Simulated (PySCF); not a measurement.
# The cost of calculations on C7H6

C7H6 (SMILES C#CC1C=C1C=C) has 13 atoms, and is taken here as neutral and with spin multiplicity 1. An NMR calculation at the PBE0/pcSseg-1 level (149 basis functions) took 19 s in PySCF, on 1 thread of an Intel Xeon Platinum 8488C (Sapphire Rapids).

Neighbour distances: C–C 1.20 to 1.51 Å, C–H 1.05 to 1.09 Å. NMR calculations, computed with PySCF 2.14.0 (with in-house routines). Settings: density fitting.
- revPBE (aug-pcSseg-1, 236 functions): 31 s on 1 thread of an Intel Xeon 6975P-C (Granite Rapids); mean C shielding 88.7 ppm, mean H shielding 26.86 ppm, HOMO–LUMO gap 3.64 eV
- PBE0 (pcSseg-1, 149 functions; also field gradients and fields on a grid): 19 s on 1 thread of an Intel Xeon Platinum 8488C (Sapphire Rapids); mean C shielding 90.7 ppm, mean H shielding 26.79 ppm, HOMO–LUMO gap 5.64 eV

No ratio is drawn from the two times, since the runs differ in hardware and settings.

Each time is the wall time of a single run on a shared host, where other jobs can slow it. Results belong to these settings; their convergence is not shown here.
